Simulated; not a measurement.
# What PBE and full CI cost for SeF2

SeF2 (SMILES F[Se]F) has 3 atoms, and is taken here as neutral and with spin multiplicity 3, which need not be its ground state. A run at the full CI/STO-3G level (28 basis functions) finished in 2.3 s, on 1 thread of an Arm Neoverse V1. Every run below took under a minute.

Neighbour distances: Se–F 1.79 Å. Single points, run with an electronic-structure code. Settings: STO-3G (28 functions); unrestricted. Each run used 1 thread of an Arm Neoverse V1.

| Method | Energy (hartree) | Correlation energy (hartree) | Wall time | Notes |
| --- | --- | --- | --- | --- |
| BLYP | −2571.30401 | – | 4.5 s |  |
| PBE | −2570.86964 | – | 4.8 s |  |
| r²SCAN | −2571.51034 | – | 14 s |  |
| HF | −2569.40132 | – | 1.1 s |  |
| B3LYP | −2571.43226 | – | 3.3 s |  |
| HSE06 | −2571.08140 | – | 4.5 s |  |
| PBE0 | −2571.08780 | – | 3.3 s |  |
| B2PLYP | −2570.90923 | – | 5.4 s | 11 frozen orbitals |
| MP2 | −2569.44448 | −0.04316 | 1.2 s | 11 frozen orbitals |
| RPA@PBE | −2569.55786 | −0.22344 | 6.6 s | 11 frozen orbitals |
| CCSD(T) | −2569.49011 | −0.08878 | 1.6 s | 11 frozen orbitals |
| CCSDT | −2569.49712 | −0.09579 | 2.4 s | 11 frozen orbitals |
| CCSDT(Q) | −2569.49927 | −0.09794 | 3.0 s | 11 frozen orbitals |
| full CI | −2569.49815 | – | 2.3 s | 11 frozen orbitals |

No ratio to PBE is drawn for the higher levels, because of different settings or searches for a lower state. CCSDT(Q) lies 9.16 millihartree below CCSD(T). The T1 diagnostic reaches 0.081, so coupled cluster is less dependable here than usual.

The full CI run was launched with `dft run job.yaml --threads 1 --pin off --max-ram 2610MiB --events-out events.jsonl --progress --plain --runs-dir runs`.

Each time is the wall time of a single run on a host shared with other jobs, which makes it rough. The times of the program are those of a development build of December 2026. Unless noted, its times include a search for a lower state from other starts. Results belong to these settings; their convergence is not shown here.
